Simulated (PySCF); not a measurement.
# The cost of calculations on C8H13BSi

C8H13BSi has 23 atoms, and is taken here as neutral and with spin multiplicity 1. An NMR calculation at the CAM-B3LYP/pcSseg-1 level (242 basis functions) needed 1.7 min in PySCF, on 1 thread of an Intel Xeon Platinum 8259CL (Cascade Lake).

Neighbour distances include: Si–C 1.91 Å, B–Si 1.96 Å, C–C 1.21 to 1.53 Å, B–C 1.57 to 1.96 Å. NMR calculations, run with PySCF 2.14.0 (with in-house routines). Settings: pcSseg-1 (242 functions); density fitting. Each run used 1 thread of an Intel Xeon Platinum 8259CL (Cascade Lake).
- BLYP (continuum solvent, chloroform): 45 s; mean C shielding 105.3 ppm, mean H shielding 28.76 ppm, HOMO–LUMO gap 3.78 eV
- CAM-B3LYP (continuum solvent, methanol): 1.7 min; mean C shielding 112.3 ppm, mean H shielding 28.79 ppm, HOMO–LUMO gap 8.22 eV
- mPW1PW91 (continuum solvent, tetrahydrofuran): 71 s; mean C shielding 113.6 ppm, mean H shielding 28.71 ppm, HOMO–LUMO gap 5.78 eV

No ratio to BLYP is drawn for CAM-B3LYP or mPW1PW91, since the runs differ in settings.

Each time is the wall time of a single run on a shared host, where other jobs can slow it. Results belong to these settings; their convergence is not shown here.
